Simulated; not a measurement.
# Mg62InO64: results and run times by method

The system is a supercell of composition Mg62InO64 with a charge of −1 per cell. A run at the HSE06 level (127 atoms, 1×1×1 k mesh) took 13 s, on one NVIDIA H100 GPU and 4 threads of an AMD EPYC 7R13 (Zen 3). Every run below took under a minute.

Cell: 127 atoms, edges of 12.033 Å, angles of 60°, 9.70 Å³ per atom. Single points with forces, computed with an electronic-structure code. Settings: no spin polarisation. Hardware for each run: one NVIDIA H100 GPU and 4 threads of an AMD EPYC 7R13 (Zen 3).
- PBE (plane waves to 420 eV with PAW (an earlier set); 1×1×1 shifted mesh): 3.8 s; gap 4.30 eV, largest force 0.014 eV/Å
- r²SCAN (plane waves to 500 eV with PAW (an earlier set); 1×1×1 mesh): 3.8 s; gap 4.84 eV, largest force 0.184 eV/Å
- HSE06 (plane waves to 420 eV with PAW (an earlier set); 1×1×1 mesh): 13 s; gap 5.79 eV, largest force 0.283 eV/Å

No ratio to PBE is drawn for r²SCAN or HSE06, since the runs differ in settings. A busy host probably lengthened the runs of PBE, r²SCAN and HSE06.

Times are wall-clock times, each measured once on a shared host, where other jobs can slow it. Other jobs may have used the GPU too. The times of the program are those of a development build of December 2026. Gaps lie between the cell's highest filled and lowest empty level on the k mesh. Results belong to these settings; their convergence is not shown here.
